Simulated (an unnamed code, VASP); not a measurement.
# NH4Br: PBEsol and r²SCAN

The system is a crystal of composition NH4Br. A relaxation of cell and atoms at the r²SCAN+rVV10 level (6 atoms, 8×8×4 k mesh) took 64 s in the unnamed code, on 2 threads of an AMD EPYC (Zen 3).

Starting cell: 6 atoms, space group P4/mmm, edges of 3.082, 3.082 and 5.867 Å, angles of 90°, 9.29 Å³ per atom. Relaxation of cell and atoms, computed with the unnamed code. Settings: plane waves to 500 eV with PAW; an 8×8×4 k mesh; no spin polarisation. r²SCAN+rVV10 took 64 s on 2 threads of an AMD EPYC (Zen 3). Result: relaxed volume 9.82 Å³/atom, no gap.

Another cell: 6 atoms, space group P4/mmm, edges of 2.890, 2.890 and 5.827 Å, angles of 90°, 8.11 Å³ per atom. Single point with forces and stress, computed with VASP 6.6.1. Settings: plane waves to 600 eV with PAW (Br, H, N); a 6×6×4 k mesh; no spin polarisation; PBEsol. Result: gap 0.48 eV, pressure −0.1 GPa.

The r²SCAN+rVV10 run was launched with `dft run input.yaml --threads 2 --pin off --max-ram 2211MiB --backend cpu --events-out ev --progress --plain --runs-dir out`.

Times are wall-clock times, each measured once on a shared host, where other jobs can slow it. The times of the unnamed code are those of a development build of December 2026. Gaps are read on the k mesh, which can miss the band edges. Results belong to these settings; their convergence is not shown here.
